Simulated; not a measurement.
# How long does r²SCAN take for NiCu3?

The system is a crystal of composition NiCu3. A relaxation of cell and atoms at the r²SCAN level (4 atoms, 6×6×6 k mesh) finished in 99 s, on 1 thread of an Arm Neoverse V2. Every run below took under five minutes.

Starting cell: 4 atoms, space group Pm-3m, edges of 3.692 Å, angles of 90°, 12.58 Å³ per atom. Relaxations of cell and atoms, computed with an electronic-structure code. Settings: a 6×6×6 k mesh; no spin polarisation.

| Method | Basis | Relaxed volume (Å³/atom) | Gap (eV) | Wall time | Hardware |
| --- | --- | --- | --- | --- | --- |
| PBE | PAW, 420 eV | 22.18 | none | 51 s | 1 thread, Arm Neoverse V1 |
| r²SCAN | PAW, 500 eV | 20.96 | none | 99 s | 1 thread, Arm Neoverse V2 |

No cost ratio is given, since the runs differ in hardware and settings.

The r²SCAN run was launched with `dft run input.yaml --threads 1 --pin off --max-ram 3072MiB --backend cpu --events-out ev --progress --plain --runs-dir out`.

Times are wall-clock times, each measured once on a shared host, where other jobs can slow it. The times of the program are those of a development build of December 2026. Results belong to these settings; their convergence is not shown here.
